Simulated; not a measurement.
The cost of calculations on Si3ClF

Si3ClF has 5 atoms, and is taken here as neutral and with spin multiplicity 1. A run at the CCSD(T)/def2-SVP level (86 basis functions) needed 16 s, on 1 thread of an AMD EPYC (Zen 3). Every run below took under a minute.

Neighbour distances: Si–Cl 2.35 to 2.47 Å, Si–Si 2.30 to 2.42 Å, Si–F 1.66 Å. Single points, computed with an electronic-structure code. Hardware for each run: 1 thread of an AMD EPYC (Zen 3).

Method   Basis                       Energy (hartree)  Correlation energy (hartree)  Wall time  Notes
MP2      def2-TZVPP (199 functions)  −1426.52780       −0.74216                      26 s       21 frozen orbitals
CCSD(T)  def2-SVP (86 functions)     −1425.82190       −0.62894                      16 s       21 frozen orbitals

No ratio is drawn from the two times, since the runs differ in settings.

The CCSD(T)/def2-SVP run was launched with:
    dft run input.yaml --threads 1 --pin off --max-ram 2610MiB --events-out events.jsonl --progress --plain --runs-dir runs

Each time is the wall time of a single run on a host shared with other jobs, which makes it rough. The times of the program are those of a development build of December 2026. Unless noted, its times include a search for a lower state from other starts. The results hold for the settings shown, and need not be converged.
